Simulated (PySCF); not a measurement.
# What HF and CCSD(T) cost for ClF

ClF has 2 atoms, and is taken here as neutral and with spin multiplicity 1. A run at the CCSD(T)/aug-cc-pVTZ level (96 basis functions) took 10 s in PySCF, on 1 thread of an Intel Xeon 6975P-C (Granite Rapids).

No bond of normal length joins F and Cl, which come within 2.25 Å. Single points, run with PySCF 2.14.0 (with in-house routines). Hardware for each run: 1 thread of an Intel Xeon 6975P-C (Granite Rapids).

| Method | Basis | Energy (hartree) | Correlation energy (hartree) | HOMO–LUMO gap (eV) | Dipole (D) | Wall time | Notes |
| --- | --- | --- | --- | --- | --- | --- | --- |
| HF | aug-cc-pVTZ (96 functions) | −558.79028 | – | 11.39 | 2.73 | 0.17 s | density fitting |
| PBE0-D3(BJ) | ma-def2-TZVP (76 functions) | −559.68552 | – | 3.16 | 2.07 | 0.40 s | density fitting |
| MP2 | aug-cc-pVTZ (96 functions) | −559.28881 | −0.49845 | – | – | 0.91 s | 6 frozen orbitals |
| CCSD(T) | aug-cc-pVTZ (96 functions) | −559.33620 | −0.54583 | – | – | 10 s | 6 frozen orbitals |

No ratio to HF/aug-cc-pVTZ is drawn for PBE0-D3(BJ)/ma-def2-TZVP, MP2/aug-cc-pVTZ or CCSD(T)/aug-cc-pVTZ, since the runs differ in settings. MP2/aug-cc-pVTZ gives 91 % of the correlation energy of CCSD(T)/aug-cc-pVTZ.

Each time is the wall time of a single run on a shared host, where other jobs can slow it. Results belong to these settings; their convergence is not shown here.
